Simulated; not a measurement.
# AlH2S2F at 3 levels of theory: results, times and hardware

AlH2S2F has 6 atoms, and is taken here as neutral and with spin multiplicity 1. A run at the CCSD(T)/def2-SVP level (78 basis functions) took 1.9 s, on 2 threads of an Arm Neoverse V1.

Neighbour distances include: S–S 2.13 Å, Al–S 2.23 to 2.45 Å, Al–F 1.67 Å, S–H 1.36 Å. Single points, computed with an electronic-structure code. Each one ran with 2 threads of an Arm Neoverse V1.

| Method | Basis | Energy (hartree) | Correlation energy (hartree) | Wall time | Notes |
| --- | --- | --- | --- | --- | --- |
| MP2 | def2-TZVPP (185 functions) | −1138.46252 | −0.68081 | 2.9 s | 16 frozen orbitals |
| CCSD(T) | def2-SVP (78 functions) | −1137.84473 | −0.55967 | 1.9 s | 16 frozen orbitals |

No cost ratio is given, since the runs differ in settings.

Another geometry was used too. Neighbour distances include: S–S 2.12 Å, Al–S 2.23 to 2.46 Å, Al–F 1.65 Å, S–H 1.35 Å. Single point, run with an electronic-structure code. Settings: def2-SVP (78 functions); no search from other starts. r²SCAN-D4 took 1.6 s on 2 threads of an Arm Neoverse V1. Result: energy −1139.44345 hartree, HOMO–LUMO gap 4.07 eV.

The CCSD(T)/def2-SVP run was launched with `dft run input.yaml --threads 2 --pin off --max-ram 5220MiB --events-out events.jsonl --progress --plain --runs-dir runs`.

Times are wall-clock times, each measured once on a shared host, where other jobs can slow it. The program was a development build of December 2026, and later builds may differ in speed. Unless noted, its times include a search for a lower state from other starts. Results belong to these settings; their convergence is not shown here.
